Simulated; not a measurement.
# Timings for MgTi: PBE and r²SCAN

The system is a crystal of composition MgTi. A relaxation of cell and atoms at the r²SCAN level (12 atoms, 6×8×6 k mesh) needed 23 min, on 1 thread of an Arm Neoverse V1.

Starting cell: 12 atoms, space group P2_1/m, edges of 6.016, 4.778 and 8.323 Å, angles of 90°, 100.4° and 90°, 19.61 Å³ per atom. Relaxations of cell and atoms, computed with an electronic-structure code. Settings: a 6×8×6 k mesh; no spin polarisation.
- PBE (plane waves to 420 eV with PAW; also fields on a grid): 76 s on 4 threads of an Intel Xeon 6975P-C (Granite Rapids); relaxed volume 19.55 Å³/atom, no gap
- r²SCAN (plane waves to 500 eV with PAW): 23 min on 1 thread of an Arm Neoverse V1; relaxed volume 19.39 Å³/atom, no gap

No ratio is drawn from the two times, since the runs differ in hardware and settings.

The r²SCAN run was launched with `dft run input.yaml --threads 1 --pin off --max-ram 3072MiB --backend cpu --events-out ev --progress --plain --runs-dir out`.

Each time is the wall time of a single run on a host shared with other jobs, which makes it rough. The program was a development build of December 2026, and later builds may differ in speed. Results belong to these settings; their convergence is not shown here.
